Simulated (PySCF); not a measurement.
# C3H11NSSi2: results and run times by method

C3H11NSSi2 (SMILES CS[SiH]1CC[SiH2]N1) has 18 atoms, and is taken here as neutral and with spin multiplicity 1. An NMR calculation at the PBE0/pcSseg-1 level (195 basis functions) finished in 30 s in PySCF, on 1 thread of an Arm Neoverse V1.

Neighbour distances include: Si–S 2.15 Å, C–S 1.82 Å, Si–N 1.73 to 1.74 Å, Si–C 1.89 to 1.90 Å. NMR calculations, run with PySCF 2.14.0 (with in-house routines). Settings: pcSseg-1 (195 functions); density fitting. Each run used 1 thread of an Arm Neoverse V1.
- BP86: 41 s; mean C shielding 170.3 ppm, mean H shielding 29.16 ppm, HOMO–LUMO gap 5.02 eV
- PBE0 (also field gradients): 30 s; mean C shielding 176.5 ppm, mean H shielding 29.29 ppm, HOMO–LUMO gap 7.06 eV

No ratio is drawn from the two times, since the runs differ in settings.

Each time is the wall time of a single run on a host shared with other jobs, which makes it rough. Results belong to these settings; their convergence is not shown here.
